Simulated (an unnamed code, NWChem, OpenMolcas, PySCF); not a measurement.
How long does CCSD(T) take for CH3AlF2?

CH3AlF2 has 7 atoms, and is taken here with a charge of +1 and with spin multiplicity 2. A run at the CCSD(T)/def2-SVPD level (114 basis functions) finished in 3.2 min in the unnamed code, on 1 thread of an Arm Neoverse V1.

Neighbour distances: Al–F 1.64 Å, Al–C 1.93 Å, C–H 1.09 Å. Single points, run with the unnamed code. Settings: def2-SVPD (114 functions); unrestricted. Each one ran with 1 thread of an Arm Neoverse V1.

Method   Energy (hartree)  Correlation energy (hartree)  Wall time  Notes
PBE      −481.13249        –                             19 s
SVWN5    −478.81309        –                             11 s
r²SCAN   −481.38010        –                             36 s
HF       −479.91938        –                             7.8 s
B3LYP    −481.53173        –                             19 s
PBE0     −481.15191        –                             20 s
ωB97M-V  −481.41274        –                             2.6 min
B2PLYP   −481.20672        –                             23 s       8 frozen orbitals
MP2      −480.49713        −0.57775                      7.5 s      8 frozen orbitals
RPA@PBE  −480.78454        −0.93885                      34 s       8 frozen orbitals
CCSD(T)  −480.53436        −0.61498                      3.2 min    8 frozen orbitals

No ratio to PBE is drawn for the higher levels, because of different settings or searches for a lower state. MP2 gives 94 % of the correlation energy of CCSD(T).

The geometry is the same as above. Single points, computed with OpenMolcas 26.06. Settings: def2-SVPD (114 functions); unrestricted. Hardware for each run: 1 thread of an Intel Xeon Platinum 8259CL (Cascade Lake).

Method  Energy (hartree)
PBE     −481.13249
r²SCAN  −481.38012
HF      −479.91938
PBE0    −481.15191

The geometry is the same as above. Single points, computed with NWChem 7.3.0. Settings: def2-SVPD (114 functions); unrestricted.

Method  Energy (hartree)  Correlation energy (hartree)  Hardware                                               Notes
PBE     −481.13249        –                             1 thread, Intel Xeon Platinum 8175M (Skylake)
HF      −479.91938        –                             1 thread, Intel Xeon Platinum 8488C (Sapphire Rapids)
PBE0    −481.15191        –                             1 thread, Intel Xeon Platinum 8175M (Skylake)
MP2     −480.49713        −0.57775                      1 thread, Intel Xeon Platinum 8175M (Skylake)          8 frozen orbitals

The geometry is the same as above. Single points, computed with PySCF 2.14.0. Settings: def2-SVPD (114 functions); unrestricted. Hardware for each run: 1 thread of an Arm Neoverse V1.

Method  Energy (hartree)  Notes
ωB97X   −481.44688
B2PLYP  −481.20672        8 frozen orbitals

The CCSD(T) run was launched with:
    dft run job.yaml --threads 1 --pin off --max-ram 3480MiB --events-out events.jsonl --progress --plain --runs-dir runs

Each time is the wall time of a single run on a shared host, where other jobs can slow it. The times of the unnamed code are those of a development build of December 2026. Unless noted, its times include a search for a lower state from other starts. The results hold for the settings shown, and need not be converged.
